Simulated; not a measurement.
# What PBE0 and CCSD(T) cost for GeSi2HF2

GeSi2HF2 (SMILES F[Si]1(F)[Si]=[GeH]1) has 6 atoms, and is taken here as neutral and with spin multiplicity 2. A run at the CCSD(T)/def2-SVP level (101 basis functions) finished in 22 s, on 2 threads of an Intel Xeon 6975P-C (Granite Rapids). Every run below took under a minute.

Neighbour distances: Ge–Si 2.23 to 2.35 Å, Si–Si 2.30 Å, Si–F 1.62 Å, Ge–H 1.54 Å. Single points, run with an electronic-structure code. Settings: unrestricted. Each one ran with 2 threads of an Intel Xeon 6975P-C (Granite Rapids).
- PBE0 (def2-TZVPD, 229 functions; also forces): 13 s; energy −2855.75345 hartree, dipole 2.45 D
- MP2 (def2-TZVPP, 208 functions; 21 frozen orbitals): 24 s; energy −2853.79038 hartree, correlation energy −0.94572 hartree
- CCSD(T) (def2-SVP, 101 functions; 21 frozen orbitals): 22 s; energy −2852.90867 hartree, correlation energy −0.80259 hartree

No ratio to PBE0/def2-TZVPD is drawn for MP2/def2-TZVPP or CCSD(T)/def2-SVP, since the runs differ in settings. ⟨S²⟩ of the unrestricted determinant reaches 0.97, against 0.75 for a pure spin state.

The CCSD(T)/def2-SVP run was launched with `dft run input.yaml --threads 2 --pin off --max-ram 4350MiB --events-out events.jsonl --progress --plain --runs-dir runs`.

Each time is the wall time of a single run on a host shared with other jobs, which makes it rough. The program was a development build of December 2026, and later builds may differ in speed. Unless noted, its times include a search for a lower state from other starts. The results hold for the settings shown, and need not be converged.
